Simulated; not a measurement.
C4H13BSi at 2 levels of theory: results, times and hardware

C4H13BSi (SMILES B[SiH2]CCCC) has 19 atoms, and is taken here as neutral and with spin multiplicity 1. A run at the r²SCAN-D4/def2-SVP level (153 basis functions) finished in 1.9 s, on 4 threads of an Arm Neoverse V2. Every run below took under ten seconds.

Neighbour distances include: Si–C 1.92 Å, B–Si 1.96 Å, C–C 1.52 to 1.53 Å, Si–H 1.48 Å. Single points, computed with an electronic-structure code. Each run used 4 threads of an Arm Neoverse V2.

Method     Basis                     Energy (hartree)  Wall time  Notes
r²SCAN-D4  def2-SVP (153 functions)  −474.17006        1.9 s      no search from other starts
HF         STO-3G (47 functions)     −467.17350        0.17 s

No cost ratio is given, since the runs differ in settings.

The r²SCAN-D4/def2-SVP run was launched with:
    dft run input.yaml --threads 4 --pin off --max-ram 7830MiB --events-out events.jsonl --progress --plain --runs-dir runs

Each time is the wall time of a single run on a host shared with other jobs, which makes it rough. The program was a development build of December 2026, and later builds may differ in speed. Unless noted, its times include a search for a lower state from other starts. The results hold for the settings shown, and need not be converged.
